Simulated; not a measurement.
# Timings for C3H4O2S: PBE, PBE0 and more

C3H4O2S has 10 atoms, and is taken here with a charge of +1 and with spin multiplicity 2. A run at the PBE0-D4/def2-SVP level (108 basis functions) finished in 2.1 s, on 4 threads of an Intel Xeon 6975P-C (Granite Rapids). Every run below took under a minute.

Neighbour distances: C–S 1.69 Å, C–O 1.28 to 1.47 Å, C–C 1.53 Å, C–H 1.09 Å. Single points, computed with an electronic-structure code. Settings: unrestricted. Each run used 4 threads of an Intel Xeon 6975P-C (Granite Rapids).

| Method | Basis | Energy (hartree) | Wall time | Notes |
| --- | --- | --- | --- | --- |
| LDA | def2-TZVPP | −661.65218 | 2.6 s |  |
| PBE-D4 | def2-TZVPP | −664.69323 | 4.7 s |  |
| r²SCAN-D4 | def2-TZVPP | −664.99456 | 6.3 s |  |
| B3LYP-D4 | def2-TZVPP | −665.18471 | 6.1 s |  |
| PBE0-D4 | def2-SVP (108 functions) | −664.28571 | 2.1 s |  |
| ωB97M-V | def2-TZVPP | −665.04805 | 21 s |  |
| B2PLYP | def2-TZVPP | −664.83167 | 12 s | 10 frozen orbitals |

No ratio to PBE-D4/def2-TZVPP is drawn for the higher levels, because of different settings or searches for a lower state.

The PBE0-D4/def2-SVP run was launched with `dft run input.yaml --threads 4 --pin off --max-ram 10240MiB --backend cpu --events-out ev --progress --plain --runs-dir out`.

Times are wall-clock times, each measured once on a shared host, where other jobs can slow it. The times of the program are those of a development build of December 2026. Unless noted, its times include a search for a lower state from other starts. The results hold for the settings shown, and need not be converged.
